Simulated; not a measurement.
# The cost of calculations on CH2OSbSi

CH2OSbSi (SMILES O=[SiH][CH]=[Sb]) has 6 atoms, and is taken here as neutral and with spin multiplicity 2. A run at the r²SCAN-D4/def2-SVP level (82 basis functions) took 5.7 s, on 1 thread of an Arm Neoverse V2. Every run below took under ten seconds.

Neighbour distances include: C–Sb 2.01 Å, Si–O 1.51 Å, Si–C 1.85 Å, Si–H 1.46 Å. Single points, run with an electronic-structure code. Settings: unrestricted. Each run used 1 thread of an Arm Neoverse V2.

| Method | Basis | Energy (hartree) | Wall time | Notes |
| --- | --- | --- | --- | --- |
| r²SCAN-D4 | def2-SVP (82 functions) | −644.04957 | 5.7 s | no search from other starts; core potential |
| HF | STO-3G (48 functions) | −6649.30405 | 5.7 s |  |

No ratio is drawn from the two times, since the runs differ in settings. ⟨S²⟩ of the unrestricted determinant reaches 2.06, against 0.75 for a pure spin state.

The r²SCAN-D4/def2-SVP run was launched with `dft run input.yaml --threads 1 --pin off --max-ram 2610MiB --events-out events.jsonl --progress --plain --runs-dir runs`.

Times are wall-clock times, each measured once on a shared host, where other jobs can slow it. The times of the program are those of a development build of December 2026. Unless noted, its times include a search for a lower state from other starts. Results belong to these settings; their convergence is not shown here.
